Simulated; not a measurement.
# How long does CCSD(T) take for SnSi2NH9?

SnSi2NH9 (SMILES [SiH3][NH][SnH2][SiH3]) has 13 atoms, and is taken here as neutral and with spin multiplicity 1. A run at the CCSD(T)/def2-TZVPP level (291 basis functions) took 4.8 min, on 4 threads of an Arm Neoverse V2. Every run below took under five minutes.

Neighbour distances include: Sn–Si 2.56 Å, Sn–N 2.03 Å, Si–N 1.71 Å, Sn–H 1.71 to 1.72 Å. Single points, computed with an electronic-structure code. Settings: core potential. Hardware for each run: 4 threads of an Arm Neoverse V2.

| Method | Basis | Energy (hartree) | Correlation energy (hartree) | HOMO–LUMO gap (eV) | Dipole (D) | Wall time | Notes |
| --- | --- | --- | --- | --- | --- | --- | --- |
| PBE-D4 | def2-TZVPP (291 functions) | −853.11540 | – | 4.34 | 1.01 | 3.1 s | also forces |
| r²SCAN-D4 | def2-TZVPP (291 functions) | −853.49234 | – | 4.91 | 1.03 | 5.5 s | also forces |
| PBE0-D4 | def2-TZVPP (291 functions) | −853.19586 | – | 6.44 | – | 3.9 s |  |
| ωB97M-V | def2-TZVPP (291 functions) | −853.36053 | – | 10.28 | 1.05 | 15 s | also forces |
| ωB97X-V | def2-TZVPP (291 functions) | −853.37509 | – | 10.71 | – | 11 s |  |
| B2PLYP | def2-TZVPP (291 functions) | −852.99342 | – | – | – | 7.0 s | 15 frozen orbitals |
| MP2 | def2-QZVPP (549 functions) | −852.04130 | −1.05398 | – | – | 25 s | 15 frozen orbitals |
| CCSD(T) | def2-TZVPP (291 functions) | −851.85309 | −0.88916 | – | – | 4.8 min | 15 frozen orbitals |

On like hardware and at like settings, r²SCAN-D4/def2-TZVPP took about 1.8 times as long as PBE-D4/def2-TZVPP, and ωB97M-V/def2-TZVPP about 4.7 times. No ratio to PBE-D4/def2-TZVPP is drawn for the other higher levels, since the runs differ in settings.

The CCSD(T)/def2-TZVPP run was launched with `dft run in.yaml --threads 4 --pin off --events-out ev --progress --plain --max-ram 10444MiB`.

Each time is the wall time of a single run on a host shared with other jobs, which makes it rough. The times of the program are those of a development build of December 2026. Unless noted, its times include a search for a lower state from other starts. Results belong to these settings; their convergence is not shown here.
